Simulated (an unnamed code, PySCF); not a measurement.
# What r²SCAN and CCSD(T) cost for C4H10Ge

C4H10Ge (SMILES C=C(C)[CH2][GeH3]) has 15 atoms, and is taken here as neutral and with spin multiplicity 1. A run at the CCSD(T)/def2-SVP level (138 basis functions) took 24 s in the unnamed code, on 4 threads of an Arm Neoverse V1.

Neighbour distances: Ge–C 1.98 Å, C–C 1.34 to 1.50 Å, Ge–H 1.54 Å, C–H 1.09 to 1.10 Å. Single points, run with the unnamed code. Hardware for each run: 4 threads of an Arm Neoverse V1.
- MP2 (def2-TZVPP, 312 functions; 13 frozen orbitals): 7.8 s; energy −2233.63935 hartree, correlation energy −0.94740 hartree
- CCSD(T) (def2-SVP, 138 functions; 13 frozen orbitals): 24 s; energy −2233.14116 hartree, correlation energy −0.88352 hartree

No cost ratio is given, since the runs differ in settings.

Another geometry was used too. Neighbour distances: Ge–C 1.97 Å, C–C 1.34 to 1.50 Å, Ge–H 1.54 Å, C–H 1.09 to 1.10 Å. TDDFT calculation with polarisability, computed with PySCF 2.14.0 (with in-house routines). Settings: def2-SVPD (198 functions); density fitting; continuum solvent, dichloromethane; B3LYP (6 singlets). Result: lowest singlet excitation 5.98 eV, HOMO–LUMO gap 6.56 eV.

Another geometry was used too. Neighbour distances: Ge–C 1.98 Å, C–C 1.32 to 1.50 Å, Ge–H 1.49 to 1.50 Å, C–H 1.08 to 1.09 Å. Single point, run with the unnamed code. Settings: def2-SVP (138 functions); no search from other starts. r²SCAN-D4 took 1.7 s on 4 threads of an Arm Neoverse V1. Result: energy −2234.93214 hartree.

The CCSD(T)/def2-SVP run was launched with `dft run input.yaml --threads 4 --pin off --max-ram 7830MiB --events-out events.jsonl --progress --plain --runs-dir runs`.

Each time is the wall time of a single run on a host shared with other jobs, which makes it rough. The unnamed code was a development build of December 2026, and later builds may differ in speed. Unless noted, its times include a search for a lower state from other starts. Results belong to these settings; their convergence is not shown here.
